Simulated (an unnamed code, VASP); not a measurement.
# The cost of calculations on NaSe

The system is a crystal of composition NaSe. A run at the HSE06 level (8 atoms, 6×6×2 k mesh) took 5.0 min in the unnamed code, on 4 threads of an Arm Neoverse N1.

Cell: 8 atoms, space group P6_3/mmc, edges of 4.656, 4.656 and 10.765 Å, angles of 90°, 90° and 120°, 25.26 Å³ per atom. Single points with forces and stress, run with the unnamed code. Settings: no spin polarisation.
- PBE (plane waves to 420 eV with PAW; 6×6×4 mesh; also bands on a path): 15 s on 4 threads of an Arm Neoverse N1; gap 0.50 eV, pressure 1.0 GPa, largest force 0.225 eV/Å
- r²SCAN (plane waves to 500 eV with PAW; 6×6×2 mesh): 13 s on 2 threads of an Arm Neoverse V1; gap 0.85 eV, pressure 0.0 GPa, largest force 0.002 eV/Å
- HSE06 (plane waves to 420 eV with PAW; 6×6×2 mesh; also bands on a path): 5.0 min on 4 threads of an Arm Neoverse N1; gap 1.42 eV, pressure 0.2 GPa, largest force 0.191 eV/Å
- PBE0 (plane waves to 420 eV with PAW; 6×6×2 mesh; also bands on a path): 5.2 min on 4 threads of an Arm Neoverse N1; gap 2.09 eV, pressure 0.1 GPa, largest force 0.206 eV/Å

No ratio to PBE is drawn for r²SCAN, HSE06 or PBE0, since the runs differ in hardware or settings.

Starting cell: 4 atoms, space group P6_3/mmc, edges of 4.964, 4.964 and 5.671 Å, angles of 90°, 90° and 120°, 30.25 Å³ per atom. Relaxation of cell and atoms, run with VASP 6.6.1. Settings: plane waves to 550 eV with PAW (Na_pv, Se); a 6×6×4 k mesh; no spin polarisation. r²SCAN+rVV10 result: relaxed volume 30.00 Å³/atom, no gap.

r²SCAN+rVV10 includes a first relaxation with PBE.

The HSE06 run was launched with `dft run input.yaml --threads 4 --pin off --max-ram 5529MiB --backend cpu --events-out ev --progress --plain --runs-dir out`.

Each time is the wall time of a single run on a shared host, where other jobs can slow it. The times of the unnamed code are those of a development build of December 2026. Gaps are read on the k mesh, which can miss the band edges. Results belong to these settings; their convergence is not shown here.
